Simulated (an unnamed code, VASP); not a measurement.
# What PBE and r²SCAN cost for LiNbZnO4

The system is a periodic cell of composition LiNbZnO4. A run at the r²SCAN level (28 atoms, 4×4×3 k mesh) needed 85 s in the unnamed code, on 1 thread of an Intel Xeon 6975P-C (Granite Rapids).

Cell: 28 atoms, space group P4_322, edges of 6.080, 6.080 and 8.399 Å, angles of 90°, 11.09 Å³ per atom. Single points with forces, stress, populations and field gradients, run with the unnamed code. Settings: a 4×4×3 k mesh; no spin polarisation. Each one ran with 1 thread of an Intel Xeon 6975P-C (Granite Rapids).

| Method | Basis | Gap (eV) | Pressure (GPa) | Largest force (eV/Å) | Wall time | Notes |
| --- | --- | --- | --- | --- | --- | --- |
| PBE | PAW, 550 eV | 2.94 | 3.0 | 0.007 | 52 s |  |
| r²SCAN | PAW, 500 eV | 3.41 | −1.6 | 0.198 | 85 s | also fields on a grid |

No cost ratio is given, since the runs differ in settings.

The cell is the same as above. Single point with forces, stress and field gradients, computed with VASP 6.6.1. Settings: plane waves to 720 eV with PAW (Li_sv, Nb_sv, O, Zn); a 4×4×3 k mesh; no spin polarisation. r²SCAN result: gap 3.40 eV, pressure −1.7 GPa, largest force 0.191 eV/Å.

The r²SCAN (unnamed code) run was launched with `dft run input.yaml --threads 1 --pin off --max-ram 3072MiB --backend cpu --events-out ev --progress --plain --runs-dir out`.

Each time is the wall time of a single run on a host shared with other jobs, which makes it rough. The unnamed code was a development build of December 2026, and later builds may differ in speed. Gaps are read on the k mesh, which can miss the band edges. The results hold for the settings shown, and need not be converged.
